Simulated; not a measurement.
# What r²SCAN and CCSD(T) cost for C5H7NSe

C5H7NSe (SMILES Cc1c[se]nc1C) has 14 atoms, and is taken here as neutral and with spin multiplicity 1. A run at the CCSD(T)/def2-SVP level (151 basis functions) finished in 51 s, on 4 threads of an Arm Neoverse V1. Every run below took under a minute.

Neighbour distances include: N–Se 1.83 Å, C–Se 1.86 Å, C–N 1.31 Å, C–C 1.37 to 1.50 Å. Single points, run with an electronic-structure code. Each one ran with 4 threads of an Arm Neoverse V1.

| Method | Basis | Energy (hartree) | Correlation energy (hartree) | HOMO–LUMO gap (eV) | Dipole (D) | Wall time | Notes |
| --- | --- | --- | --- | --- | --- | --- | --- |
| PBE0 | def2-SVPD (217 functions) | −2650.00021 | – | 5.80 | 2.69 | 8.1 s | also forces |
| MP2 | def2-TZVPP (332 functions) | −2649.07557 | −1.30191 | – | – | 13 s | 15 frozen orbitals |
| CCSD(T) | def2-SVP (151 functions) | −2648.36288 | −1.16716 | – | – | 51 s | 15 frozen orbitals |

No ratio to PBE0/def2-SVPD is drawn for MP2/def2-TZVPP or CCSD(T)/def2-SVP, since the runs differ in settings.

Another geometry was used too. Neighbour distances include: N–Se 1.78 Å, C–Se 1.85 Å, C–N 1.30 Å, C–C 1.36 to 1.49 Å. Single point, run with an electronic-structure code. Settings: def2-SVP (151 functions); no search from other starts. r²SCAN-D4 took 2.5 s on 4 threads of an Arm Neoverse V1. Result: energy −2650.41113 hartree.

The CCSD(T)/def2-SVP run was launched with `dft run input.yaml --threads 4 --pin off --max-ram 7830MiB --events-out events.jsonl --progress --plain --runs-dir runs`.

Times are wall-clock times, each measured once on a shared host, where other jobs can slow it. The program was a development build of December 2026, and later builds may differ in speed. Unless noted, its times include a search for a lower state from other starts. Results belong to these settings; their convergence is not shown here.
